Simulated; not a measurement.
# The cost of calculations on As4

As4 has 4 atoms, and is taken here as neutral and with spin multiplicity 1. A run at the CCSD(T)/def2-SVP level (128 basis functions) took 60 s, on 2 threads of an Intel Xeon at 2.5 GHz (Skylake/Cascade Lake). Every run below took under five minutes.

Neighbour distances: As–As 2.37 to 2.60 Å. Single points, computed with an electronic-structure code. Each run used 2 threads of an Intel Xeon at 2.5 GHz (Skylake/Cascade Lake).
- PBE0 (def2-TZVPD, 216 functions; also forces): 30 s; energy −8942.46485 hartree, HOMO–LUMO gap 2.34 eV, dipole 0.66 D
- MP2 (def2-TZVPP, 192 functions; 36 frozen orbitals): 22 s; energy −8937.86009 hartree, correlation energy −1.05412 hartree
- CCSD(T) (def2-SVP, 128 functions; 36 frozen orbitals): 60 s; energy −8936.63293 hartree, correlation energy −0.95158 hartree

No ratio to PBE0/def2-TZVPD is drawn for MP2/def2-TZVPP or CCSD(T)/def2-SVP, since the runs differ in settings.

Another geometry was used too. Neighbour distances: As–As 2.43 to 2.48 Å. Single points, computed with an electronic-structure code. Settings: def2-TZVPD (216 functions); no search from other starts; started from an earlier run. Each run used 4 threads of an Arm Neoverse V2.
- PBE-D4: 3.0 s; energy −8942.27144 hartree, HOMO–LUMO gap 1.33 eV
- r²SCAN-D4: 6.0 s; energy −8943.55187 hartree, HOMO–LUMO gap 1.52 eV

No ratio is drawn from the two times, because of a start from an earlier run.

The CCSD(T)/def2-SVP run was launched with `dft run input.yaml --threads 2 --pin off --max-ram 4350MiB --events-out events.jsonl --progress --plain --runs-dir runs`.

Each time is the wall time of a single run on a host shared with other jobs, which makes it rough. The times of the program are those of a development build of December 2026. Unless noted, its times include a search for a lower state from other starts. The results hold for the settings shown, and need not be converged.
